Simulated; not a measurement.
# The cost of calculations on Si3H4Te

Si3H4Te has 8 atoms, and is taken here as neutral and with spin multiplicity 3, which need not be its ground state. A run at the PBE0/def2-TZVPD level (224 basis functions) needed 15 s, on 2 threads of an Intel Xeon 6975P-C (Granite Rapids). Every run below took under a minute.

Neighbour distances: Si–Te 2.49 to 2.52 Å, Si–Si 2.33 to 2.37 Å, Si–H 1.49 to 1.50 Å. Single point, run with an electronic-structure code. Settings: def2-TZVPD (224 functions); unrestricted; core potential. PBE0 took 15 s on 2 threads of an Intel Xeon 6975P-C (Granite Rapids). Result: energy −1138.52843 hartree.

Another geometry was used too. Neighbour distances: Si–Te 2.49 to 2.54 Å, Si–Si 2.34 to 2.37 Å, Si–H 1.49 to 1.50 Å. Single point, computed with an electronic-structure code. Settings: def2-SVP (100 functions); unrestricted; no search from other starts; core potential. r²SCAN-D4 took 2.4 s on 2 threads of an Intel Xeon 6975P-C (Granite Rapids). Result: energy −1138.59991 hartree.

The PBE0/def2-TZVPD run was launched with `dft run input.yaml --threads 2 --pin off --max-ram 4350MiB --events-out events.jsonl --progress --plain --runs-dir runs`.

Times are wall-clock times, each measured once on a host shared with other jobs, which makes it rough. The program was a development build of December 2026, and later builds may differ in speed. Unless noted, its times include a search for a lower state from other starts. Results belong to these settings; their convergence is not shown here.
